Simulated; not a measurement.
# What PBE and PBE0 cost for C10H30Si4

C10H30Si4 (SMILES CC[SiH](C)C[SiH](C)C[SiH](C)C[SiH](C)C) has 44 atoms, and is taken here as neutral and with spin multiplicity 3, which need not be its ground state. A run at the PBE0-D4/def2-TZVP level (638 basis functions) took 12 s, on one NVIDIA H100 GPU and 2 threads of an AMD EPYC 7R13 (Zen 3). Every run below took under a minute.

Neighbour distances: Si–C 1.89 to 1.90 Å, C–C 1.53 Å, Si–H 1.51 Å, C–H 1.11 Å. Single points, computed with an electronic-structure code. Settings: def2-TZVP (638 functions); unrestricted; no search from other starts; density fitting. Hardware for each run: one NVIDIA H100 GPU and 2 threads of an AMD EPYC 7R13 (Zen 3).
- PBE-D4 (started from an earlier run): 6.5 s; energy −1556.01234 hartree
- PBE0-D4: 12 s; energy −1556.18578 hartree

No cost ratio is given, since the runs differ in settings.

The PBE0-D4 run was launched with `dft run in.yaml --threads 2 --pin off --events-out ev --progress --plain --max-ram 22528MiB --backend cuda --devices 0, --max-vram 18GiB`.

Times are wall-clock times, each measured once on a host shared with other jobs, which makes it rough. Other jobs may have used the GPU too. The times of the program are those of a development build of December 2026. Results belong to these settings; their convergence is not shown here.
